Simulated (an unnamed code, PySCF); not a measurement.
# C4H11NOSi at 3 levels of theory: results, times and hardware

C4H11NOSi (SMILES C=N[SiH2]OC(C)C) has 18 atoms, and is taken here as neutral and with spin multiplicity 1.

Neighbour distances include: Si–O 1.62 Å, Si–N 1.72 Å, C–O 1.41 Å, C–N 1.25 Å. Single points, computed with the unnamed code. Each one ran with 4 threads of an Arm Neoverse V1.

| Method | Basis | Energy (hartree) | Wall time | Notes |
| --- | --- | --- | --- | --- |
| r²SCAN-D4 | def2-SVP (157 functions) | −578.03562 | 2.8 s | no search from other starts |
| HF | STO-3G (50 functions) | −569.21708 | 0.24 s |  |

No ratio is drawn from the two times, since the runs differ in settings.

Another geometry was used too. Neighbour distances include: Si–O 1.61 Å, Si–N 1.73 Å, C–O 1.40 Å, C–N 1.25 Å. NMR calculation with field gradients, run with PySCF 2.14.0 (with in-house routines). Settings: pcSseg-1 (181 functions); density fitting; continuum solvent, dichloromethane; B97-2. Result: mean C shielding 112.0 ppm, mean H shielding 28.19 ppm, HOMO–LUMO gap 5.92 eV.

The r²SCAN-D4/def2-SVP run was launched with `dft run input.yaml --threads 4 --pin off --max-ram 7830MiB --events-out events.jsonl --progress --plain --runs-dir runs`.

Each time is the wall time of a single run on a shared host, where other jobs can slow it. The times of the unnamed code are those of a development build of December 2026. Unless noted, its times include a search for a lower state from other starts. The results hold for the settings shown, and need not be converged.
